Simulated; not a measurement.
# How long does r²SCAN take for CHAlS2?

CHAlS2 (SMILES [c-]12[s+]3[s+]1[AlH-]23) has 5 atoms, and is taken here as neutral and with spin multiplicity 1. A run at the r²SCAN-D4/def2-SVP level (73 basis functions) took 3.9 s, on 1 thread of an Intel Xeon at 2.5 GHz (Skylake/Cascade Lake). Every run below took under ten seconds.

Neighbour distances include: S–S 2.02 Å, Al–S 2.50 to 2.53 Å, C–S 1.84 to 1.86 Å, Al–C 1.93 Å. Single points, computed with an electronic-structure code. Hardware for each run: 1 thread of an Intel Xeon at 2.5 GHz (Skylake/Cascade Lake).
- r²SCAN-D4 (def2-SVP, 73 functions; no search from other starts): 3.9 s; energy −1076.93694 hartree
- HF (STO-3G, 33 functions): 0.63 s; energy −1063.16856 hartree

No ratio is drawn from the two times, since the runs differ in settings.

The r²SCAN-D4/def2-SVP run was launched with `dft run input.yaml --threads 1 --pin off --max-ram 2610MiB --events-out events.jsonl --progress --plain --runs-dir runs`.

Times are wall-clock times, each measured once on a shared host, where other jobs can slow it. The program was a development build of December 2026, and later builds may differ in speed. Unless noted, its times include a search for a lower state from other starts. The results hold for the settings shown, and need not be converged.
